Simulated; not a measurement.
# Timings for C2H5B3N4O: r²SCAN, CCSD(T) and more

C2H5B3N4O (SMILES N#CB1NBN(C=O)BN1) has 15 atoms, and is taken here as neutral and with spin multiplicity 1. A run at the CCSD(T)/def2-SVP level (165 basis functions) needed 3.8 min, on 2 threads of an Intel Xeon at 2.5 GHz (Skylake/Cascade Lake). Every run below took under five minutes.

Neighbour distances include: C–O 1.20 Å, C–N 1.16 to 1.41 Å, B–N 1.42 to 1.45 Å, B–C 1.56 Å. Single points, computed with an electronic-structure code. Each run used 2 threads of an Intel Xeon at 2.5 GHz (Skylake/Cascade Lake).

| Method | Basis | Energy (hartree) | Correlation energy (hartree) | Wall time | Notes |
| --- | --- | --- | --- | --- | --- |
| MP2 | def2-TZVPP (380 functions) | −447.40497 | −1.59428 | 63 s | 10 frozen orbitals |
| CCSD(T) | def2-SVP (165 functions) | −446.69917 | −1.39637 | 3.8 min | 10 frozen orbitals |

No ratio is drawn from the two times, since the runs differ in settings.

Another geometry was used too. Neighbour distances include: C–O 1.20 Å, C–N 1.15 to 1.38 Å, B–N 1.41 to 1.45 Å, B–C 1.53 Å. Single point, run with an electronic-structure code. Settings: def2-SVP (165 functions); no search from other starts. r²SCAN-D4 took 7.8 s on 2 threads of an Intel Xeon at 2.5 GHz (Skylake/Cascade Lake). Result: energy −447.66947 hartree, HOMO–LUMO gap 4.06 eV.

The CCSD(T)/def2-SVP run was launched with `dft run input.yaml --threads 2 --pin off --max-ram 5220MiB --events-out events.jsonl --progress --plain --runs-dir runs`.

Each time is the wall time of a single run on a host shared with other jobs, which makes it rough. The program was a development build of December 2026, and later builds may differ in speed. Unless noted, its times include a search for a lower state from other starts. The results hold for the settings shown, and need not be converged.
